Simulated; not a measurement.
# Timings for GaAlO3: PBE, HSE06 and more

The system is a crystal of composition GaAlO3. A run at the HSE06 level (10 atoms, 6×6×4 k mesh) needed 3.7 min, on one NVIDIA H100 GPU and 2 threads of an AMD EPYC 7R13 (Zen 3). Every run below took under five minutes.

Cell: 10 atoms, space group C2/m, edges of 6.230, 6.230 and 5.701 Å, angles of 103.1°, 103.1° and 27.7°, 10.01 Å³ per atom. Single points with forces, stress and bands on a path, computed with an electronic-structure code. Settings: no spin polarisation.
- PBE (plane waves to 420 eV with PAW; 8×8×6 mesh): 13 s on 2 threads of an AMD EPYC 7R13 (Zen 3); gap 3.51 eV, pressure 7.5 GPa, largest force 0.198 eV/Å
- r²SCAN (plane waves to 500 eV with PAW; 8×8×6 mesh): 25 s on 2 threads of an AMD EPYC 7R13 (Zen 3); gap 4.23 eV, pressure 0.0 GPa, largest force 0.003 eV/Å
- HSE06 (plane waves to 420 eV with PAW; 6×6×4 mesh): 3.7 min on one NVIDIA H100 GPU and 2 threads of an AMD EPYC 7R13 (Zen 3); gap 5.34 eV, pressure −0.2 GPa, largest force 0.050 eV/Å
- PBE0 (plane waves to 420 eV with PAW; 6×6×4 mesh): 2.5 min on one NVIDIA H100 GPU and 2 threads of an AMD EPYC 7R13 (Zen 3); gap 6.08 eV, pressure −0.3 GPa, largest force 0.051 eV/Å

No ratio to PBE is drawn for r²SCAN, HSE06 or PBE0, since the runs differ in hardware or settings.

Starting cell: 10 atoms, space group C2/m, edges of 6.319, 6.319 and 5.761 Å, angles of 103°, 103° and 27.7°, 10.40 Å³ per atom. Relaxation of cell and atoms, run with an electronic-structure code. Settings: plane waves to 500 eV with PAW; an 8×8×4 k mesh; no spin polarisation. r²SCAN took 1.8 min on 2 threads of an AMD EPYC 7R13 (Zen 3). Result: relaxed volume 10.01 Å³/atom, gap 4.23 eV.

The r²SCAN (relaxation) run was launched with `dft run input.yaml --threads 2 --pin off --max-ram 29491MiB --backend cpu --events-out ev --progress --plain --runs-dir out`.

Times are wall-clock times, each measured once on a host shared with other jobs, which makes it rough. Other jobs may have used the GPU too. The program was a development build of December 2026, and later builds may differ in speed. Gaps are read on the k mesh, which can miss the band edges. Results belong to these settings; their convergence is not shown here.
